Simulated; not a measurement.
The cost of calculations on CAlB

CAlB has 3 atoms, and is taken here as neutral and with spin multiplicity 1. A run at the CCSD(T)/def2-QZVPP level (184 basis functions) finished in 2.1 min, on 1 thread of an Arm Neoverse V2. Every run below took under five minutes.

Neighbour distances: Al–C 1.95 Å, Al–B 2.32 Å. Single points, computed with an electronic-structure code. Settings: def2-QZVPP (184 functions). Each run used 1 thread of an Arm Neoverse V2.

Method   Energy (hartree)  Correlation energy (hartree)  Wall time  Notes
BLYP     −305.04579        –                             75 s       unrestricted
PBE      −304.82529        –                             86 s       unrestricted
B97M-V   −304.99736        –                             4.4 min    unrestricted
r²SCAN   −304.98338        –                             4.5 min    unrestricted
HF       −304.20251        –                             36 s       unrestricted
B3LYP    −305.07006        –                             82 s       unrestricted
PBE0     −304.84354        –                             62 s       unrestricted
ωB97M-V  −304.98550        –                             2.1 min    unrestricted
B2PLYP   −304.86451        –                             1.7 min    7 frozen orbitals; unrestricted
CCSD(T)  −304.44025        −0.33250                      2.1 min    7 frozen orbitals

No ratio to PBE is drawn for the higher levels, because of different settings or searches for a lower state. ⟨S²⟩ of the unrestricted determinant reaches 2.94, against 0.00 for a pure spin state.

The CCSD(T) run was launched with:
    dft run in.yaml --threads 1 --pin off --events-out ev --progress --plain --max-ram 2393MiB

Times are wall-clock times, each measured once on a host shared with other jobs, which makes it rough. The program was a development build of December 2026, and later builds may differ in speed. Unless noted, its times include a search for a lower state from other starts. The results hold for the settings shown, and need not be converged.
